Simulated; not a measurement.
The cost of calculations on LaIr4B4

The system is a crystal of composition LaIr4B4. A relaxation of cell and atoms at the r²SCAN level (18 atoms, 3×3×6 k mesh) took 3.1 min, on 6 threads of an Intel Xeon Platinum 8488C (Sapphire Rapids). Every run below took under five minutes.

Starting cell: 18 atoms, space group P4_2/n, edges of 7.672, 7.672 and 3.974 Å, angles of 90°, 12.99 Å³ per atom. Relaxation of cell and atoms, computed with an electronic-structure code. Settings: plane waves to 500 eV with PAW (an earlier set); a 3×3×6 k mesh; no spin polarisation. r²SCAN took 3.1 min on 6 threads of an Intel Xeon Platinum 8488C (Sapphire Rapids). Result: relaxed volume 13.11 Å³/atom, no gap.

Starting cell: 18 atoms, space group P4_2/n, edges of 7.725, 7.725 and 3.972 Å, angles of 90°, 13.17 Å³ per atom. Relaxation of cell and atoms, computed with an electronic-structure code. Settings: plane waves to 420 eV with PAW; a 4×4×8 k mesh; no spin polarisation. PBE took 4.8 min on 1 thread of an Arm Neoverse V2. Result: relaxed volume 13.25 Å³/atom, no gap.

The r²SCAN run was launched with:
    dft run input.yaml --threads 6 --pin off --max-ram 14336MiB --backend cpu --events-out ev --progress --plain --runs-dir out

Times are wall-clock times, each measured once on a shared host, where other jobs can slow it. The times of the program are those of a development build of December 2026. The results hold for the settings shown, and need not be converged.
